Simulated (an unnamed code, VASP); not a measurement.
The cost of calculations on MoIn2As4

The system is a crystal of composition MoIn2As4. A relaxation of cell and atoms at the r²SCAN+rVV10 level (7 atoms, 8×8×8 k mesh) needed 79 s in the unnamed code, on 4 threads of an Arm Neoverse V1.

Starting cell: 7 atoms, space group I4/mmm, edges of 8.672 Å, angles of 147.9°, 147.9° and 46.1°, 26.26 Å³ per atom. Relaxation of cell and atoms, computed with the unnamed code. Settings: plane waves to 500 eV with PAW; an 8×8×8 k mesh; no spin polarisation. r²SCAN+rVV10 took 79 s on 4 threads of an Arm Neoverse V1. Result: relaxed volume 26.40 Å³/atom, no gap.

The cell is the same as at the start above. Single point with forces and stress, computed with VASP 6.6.1. Settings: plane waves to 500 eV with PAW (As, In_d, Mo_sv); a 6×6×6 k mesh; no spin polarisation; PBEsol. Result: no gap, pressure 0.1 GPa.

The r²SCAN+rVV10 run was launched with:
    dft run input.yaml --threads 4 --pin off --max-ram 4608MiB --backend cpu --events-out ev --progress --plain --runs-dir out

Times are wall-clock times, each measured once on a shared host, where other jobs can slow it. The times of the unnamed code are those of a development build of December 2026. Results belong to these settings; their convergence is not shown here.
